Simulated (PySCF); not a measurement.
# B5H10Cl: results and run times by method

B5H10Cl has 16 atoms, and is taken here as neutral and with spin multiplicity 1. An NMR calculation at the PBE0/IGLO-II level (205 basis functions) finished in 21 s in PySCF, on 1 thread of an Arm Neoverse V1. Every run below took under a minute.

Neighbour distances: B–Cl 1.75 Å, B–B 1.64 to 1.94 Å, B–H 1.17 to 1.36 Å. NMR calculations, computed with PySCF 2.14.0 (with in-house routines). Settings: density fitting. Each run used 1 thread of an Arm Neoverse V1.
- CAM-B3LYP (pcSseg-1, 159 functions): 22 s; mean H shielding 29.29 ppm, HOMO–LUMO gap 8.09 eV
- PBE0 (IGLO-II, 205 functions): 21 s; mean H shielding 29.22 ppm, HOMO–LUMO gap 5.68 eV

No cost ratio is given, since the runs differ in settings.

Each time is the wall time of a single run on a shared host, where other jobs can slow it. The results hold for the settings shown, and need not be converged.
